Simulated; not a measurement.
# C5H9ClOS: results and run times by method

C5H9ClOS (SMILES COC(C)=C(Cl)SC) has 17 atoms, and is taken here as neutral and with spin multiplicity 1. A run at the r²SCAN-D4/def2-SVP level (165 basis functions) took 2.4 s, on 4 threads of an Arm Neoverse V2. Every run below took under ten seconds.

Neighbour distances include: C–Cl 1.74 Å, C–S 1.77 to 1.82 Å, C–O 1.36 to 1.41 Å, C–C 1.34 to 1.50 Å. Single points, run with an electronic-structure code. Hardware for each run: 4 threads of an Arm Neoverse V2.

| Method | Basis | Energy (hartree) | Wall time | Notes |
| --- | --- | --- | --- | --- |
| r²SCAN-D4 | def2-SVP (165 functions) | −1128.84377 | 2.4 s | no search from other starts |
| HF | STO-3G (57 functions) | −1113.83997 | 0.24 s |  |

No cost ratio is given, since the runs differ in settings.

The r²SCAN-D4/def2-SVP run was launched with `dft run input.yaml --threads 4 --pin off --max-ram 7830MiB --events-out events.jsonl --progress --plain --runs-dir runs`.

Each time is the wall time of a single run on a shared host, where other jobs can slow it. The program was a development build of December 2026, and later builds may differ in speed. Unless noted, its times include a search for a lower state from other starts. Results belong to these settings; their convergence is not shown here.
